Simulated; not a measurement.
# How long does CCSD(T) take for C6H14N2?

C6H14N2 has 22 atoms, and is taken here as neutral and with spin multiplicity 1. A run at the CCSD(T)/def2-SVP level (182 basis functions) took 2.4 min, on 4 threads of an Arm Neoverse V1, building on an earlier run. Every run below took under five minutes.

Neighbour distances: C–N 1.46 Å, C–C 1.52 to 1.54 Å, N–H 1.02 Å, C–H 1.10 to 1.11 Å. Single points, computed with an electronic-structure code. Settings: no search from other starts; started from an earlier run. Each one ran with 4 threads of an Arm Neoverse V1.

| Method | Basis | Energy (hartree) | Correlation energy (hartree) | HOMO–LUMO gap (eV) | Wall time | Notes |
| --- | --- | --- | --- | --- | --- | --- |
| PBE-D4 | def2-TZVP (332 functions) | −346.25800 | – | 4.65 | 6.0 s |  |
| r²SCAN-D4 | def2-TZVP (332 functions) | −346.49856 | – | 5.60 | 11 s |  |
| HSE06-D4 | def2-TZVP (332 functions) | −346.28481 | – | 6.12 | 10 s |  |
| PBE0-D4 | def2-TZVP (332 functions) | −346.30675 | – | 6.90 | 9.5 s |  |
| r²SCAN0-D4 | def2-TZVP (332 functions) | −346.46955 | – | 7.53 | 14 s |  |
| B2PLYP | def2-TZVP (332 functions) | −346.37456 | – | – | 52 s | 8 frozen orbitals; also forces |
| MP2 | def2-TZVP (332 functions) | −345.80572 | −1.42822 | – | 12 s | 8 frozen orbitals |
| RPA@PBE | def2-TZVP (332 functions) | −346.62020 | −2.31862 | – | 19 s | 8 frozen orbitals |
| CCSD(T) | def2-SVP (182 functions) | −345.33056 | −1.32487 | – | 2.4 min | 8 frozen orbitals |

No ratio to PBE-D4/def2-TZVP is drawn for the higher levels, because of different settings or a start from an earlier run.

The CCSD(T)/def2-SVP run was launched with `dft run in.yaml --threads 4 --pin off --events-out ev --progress --plain --max-ram 4787MiB`.

Times are wall-clock times, each measured once on a host shared with other jobs, which makes it rough. The times of the program are those of a development build of December 2026. Results belong to these settings; their convergence is not shown here.
